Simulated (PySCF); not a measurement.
How long does PBE0 take for C8H10OSSi2?

C8H10OSSi2 (SMILES O[SiH]1C=C[SiH](c2cccs2)C=C1) has 22 atoms, and is taken here as neutral and with spin multiplicity 1. An NMR calculation at the PBE0/pcSseg-1 level (275 basis functions) needed 72 s in PySCF, on 2 threads of an Intel Xeon Platinum 8259CL (Cascade Lake). Every run below took under five minutes.

Neighbour distances include: Si–O 1.67 Å, C–S 1.71 to 1.73 Å, Si–C 1.86 to 1.87 Å, C–C 1.35 to 1.42 Å. NMR calculations, run with PySCF 2.14.0 (with in-house routines). Settings: pcSseg-1 (275 functions); density fitting. Each run used 2 threads of an Intel Xeon Platinum 8259CL (Cascade Lake).

Method  Mean C shielding (ppm)  Mean H shielding (ppm)  HOMO–LUMO gap (eV)  Wall time  Notes
PBE0    35.9                    25.01                   5.68                72 s       also field gradients
WP04    24.7                    25.74                   4.77                60 s

No cost ratio is given, since the runs differ in settings.

Times are wall-clock times, each measured once on a shared host, where other jobs can slow it. The results hold for the settings shown, and need not be converged.
